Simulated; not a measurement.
# SrMg2S3 at 2 levels of theory: results, times and hardware

The system is a crystal of composition SrMg2S3. A run at the r²SCAN level (6 atoms, 10×10×10 k mesh) finished in 52 s, on 2 threads of an Arm Neoverse N1.

Cell: 6 atoms, space group I4/mmm, edges of 8.594 Å, angles of 153.2°, 153.2° and 38.2°, 21.43 Å³ per atom. Single points with forces, stress and bands on a path, computed with an electronic-structure code. Settings: a 10×10×10 k mesh; no spin polarisation. Each run used 2 threads of an Arm Neoverse N1.

| Method | Basis | Gap (eV) | Pressure (GPa) | Largest force (eV/Å) | Wall time |
| --- | --- | --- | --- | --- | --- |
| PBE | PAW, 420 eV | 2.43 | 0.7 | 0.028 | 23 s |
| r²SCAN | PAW, 500 eV | 3.14 | 0.0 | 0.000 | 52 s |

No cost ratio is given, since the runs differ in settings.

The r²SCAN run was launched with `dft run input.yaml --threads 2 --pin off --max-ram 3686MiB --backend cpu --events-out ev --progress --plain --runs-dir out`.

Times are wall-clock times, each measured once on a host shared with other jobs, which makes it rough. The program was a development build of December 2026, and later builds may differ in speed. Gaps are read on the k mesh, which can miss the band edges. The results hold for the settings shown, and need not be converged.
